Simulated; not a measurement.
# In20P20HF at 4 levels of theory: results, times and hardware

The system is a slab of composition In20P20HF. A run at the HSE06-D3(BJ) level (42 atoms, 2×2×1 k mesh) took 69 s, on one NVIDIA H100 GPU and 2 threads of an AMD EPYC 7R13 (Zen 3).

Cell: 42 atoms, edges of 8.300, 11.738 and 23.800 Å, angles of 90°. Single points, computed with an electronic-structure code. Settings: a 2×2×1 k mesh; no spin polarisation.
- PBE (plane waves to 420 eV with PAW; also forces): 38 s on 4 threads of an Intel Xeon Platinum 8375C (Ice Lake); gap 0.66 eV, largest force 1.405 eV/Å
- PBEsol (plane waves to 420 eV with PAW; also forces): 36 s on 4 threads of an Intel Xeon Platinum 8375C (Ice Lake); gap 0.61 eV, largest force 1.384 eV/Å
- r²SCAN (plane waves to 500 eV with PAW; also forces): 1.9 min on 4 threads of an Intel Xeon Platinum 8375C (Ice Lake); gap 0.91 eV, largest force 1.409 eV/Å
- HSE06-D3(BJ) (plane waves to 420 eV with PAW): 69 s on one NVIDIA H100 GPU and 2 threads of an AMD EPYC 7R13 (Zen 3); gap 1.30 eV

No ratio to PBE is drawn for r²SCAN or HSE06-D3(BJ), since the runs differ in hardware or settings. From PBE to HSE06-D3(BJ) the gap goes from 0.66 to 1.30 eV. The forces show that the atoms are well away from equilibrium.

The r²SCAN run was launched with `dft run input.yaml --threads 4 --pin off --max-ram 8192MiB --backend cpu --events-out ev --progress --plain --runs-dir out`.

Each time is the wall time of a single run on a host shared with other jobs, which makes it rough. Other jobs may have used the GPU too. The program was a development build of December 2026, and later builds may differ in speed. Gaps lie between the cell's highest filled and lowest empty level on the k mesh. Results belong to these settings; their convergence is not shown here.
